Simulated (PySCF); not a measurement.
# C6H11NO: results and run times by method

C6H11NO (SMILES C=CCN(C)C(C)=O) has 19 atoms, and is taken here as neutral and with spin multiplicity 1. An NMR calculation at the PBE0/pcSseg-1 level (191 basis functions) needed 24 s in PySCF, on 1 thread of an Arm Neoverse V2. Every run below took under a minute.

Neighbour distances: C–O 1.22 Å, C–N 1.36 to 1.45 Å, C–C 1.32 to 1.51 Å, C–H 1.08 to 1.10 Å. NMR calculations with field gradients, run with PySCF 2.14.0 (with in-house routines). Settings: density fitting. Each one ran with 1 thread of an Arm Neoverse V2.

| Method | Basis | Mean C shielding (ppm) | Mean H shielding (ppm) | HOMO–LUMO gap (eV) | Wall time |
| --- | --- | --- | --- | --- | --- |
| LC-ωPBE | def2-SVP (167 functions) | 111.3 | 28.38 | 12.16 | 33 s |
| PBE0 | pcSseg-1 (191 functions) | 94.6 | 28.07 | 7.05 | 24 s |

No cost ratio is given, since the runs differ in settings.

Each time is the wall time of a single run on a host shared with other jobs, which makes it rough. The results hold for the settings shown, and need not be converged.
